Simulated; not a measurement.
# In32NO47: results and run times by method

The system is a supercell of composition In32NO47. A run at the HSE06 level (80 atoms, 1×1×1 k mesh) needed 52 s, on one NVIDIA H100 GPU and 4 threads of an AMD EPYC 7R13 (Zen 3), building on an earlier run. Every run below took under a minute.

Cell: 80 atoms, edges of 10.289 Å, angles of 90°, 13.61 Å³ per atom. Single points with forces, run with an electronic-structure code. Settings: a 1×1×1 k mesh; spin-polarised; total moment held. Hardware for each run: one NVIDIA H100 GPU and 4 threads of an AMD EPYC 7R13 (Zen 3).
- PBE (plane waves to 420 eV with PAW (an earlier set); started from an earlier run): 2.5 s; gap 0.57 eV, largest force 0.012 eV/Å, net moment 1.00 μB
- r²SCAN (plane waves to 500 eV with PAW (an earlier set)): 4.3 s; gap 1.09 eV, largest force 0.263 eV/Å, net moment 1.00 μB
- HSE06 (plane waves to 420 eV with PAW (an earlier set); started from an earlier run; also populations, field gradients and analysis of states): 52 s; gap 1.99 eV, largest force 0.439 eV/Å, net moment 1.00 μB

No ratio to PBE is drawn for r²SCAN or HSE06, since the runs differ in settings. From PBE to HSE06 the gap goes from 0.57 to 1.99 eV.

Each time is the wall time of a single run on a host shared with other jobs, which makes it rough. Other jobs may have used the GPU too. The times of the program are those of a development build of December 2026. With spin, its times can include a search for a lower state. Gaps lie between the cell's highest filled and lowest empty level on the k mesh. The results hold for the settings shown, and need not be converged.
